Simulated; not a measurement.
# PtB6: results and run times by method

PtB6 has 7 atoms, and is taken here with a charge of +1 and with spin multiplicity 2. A run at the CCSD(T)/def2-SVP level (116 basis functions) needed 20 s, on 4 threads of an Intel Xeon 6975P-C (Granite Rapids), building on an earlier run. Every run below took under a minute.

Neighbour distances: Pt–B 1.88 to 1.97 Å, B–B 1.57 to 1.88 Å. Single points, run with an electronic-structure code. Settings: unrestricted; no search from other starts; core potential; started from an earlier run. Hardware for each run: 4 threads of an Intel Xeon 6975P-C (Granite Rapids).

| Method | Basis | Energy (hartree) | Correlation energy (hartree) | Wall time | Notes |
| --- | --- | --- | --- | --- | --- |
| PBE-D4 | def2-TZVP (226 functions) | −267.86245 | – | 4.0 s | also forces |
| B97M-V | def2-TZVP (226 functions) | −268.10153 | – | 7.5 s |  |
| r²SCAN-D4 | def2-TZVP (226 functions) | −267.99876 | – | 6.5 s |  |
| LC-ωPBE | def2-TZVP (226 functions) | −267.83511 | – | 11 s |  |
| PBE0-D4 | def2-TZVP (226 functions) | −267.81290 | – | 6.0 s |  |
| ωB97X-V | def2-TZVP (226 functions) | −267.91889 | – | 24 s |  |
| MP2 | def2-TZVP (226 functions) | −267.07465 | −0.99464 | 4.2 s | 6 frozen orbitals |
| CCSD(T) | def2-SVP (116 functions) | −266.78540 | −0.87555 | 20 s | 6 frozen orbitals |

No ratio to PBE-D4/def2-TZVP is drawn for the higher levels, since the runs differ in settings. ⟨S²⟩ of the unrestricted determinant reaches 1.07, against 0.75 for a pure spin state.

The CCSD(T)/def2-SVP run was launched with `dft run in.yaml --threads 4 --pin off --events-out ev --progress --plain --max-ram 4787MiB`.

Times are wall-clock times, each measured once on a shared host, where other jobs can slow it. The program was a development build of December 2026, and later builds may differ in speed. The results hold for the settings shown, and need not be converged.
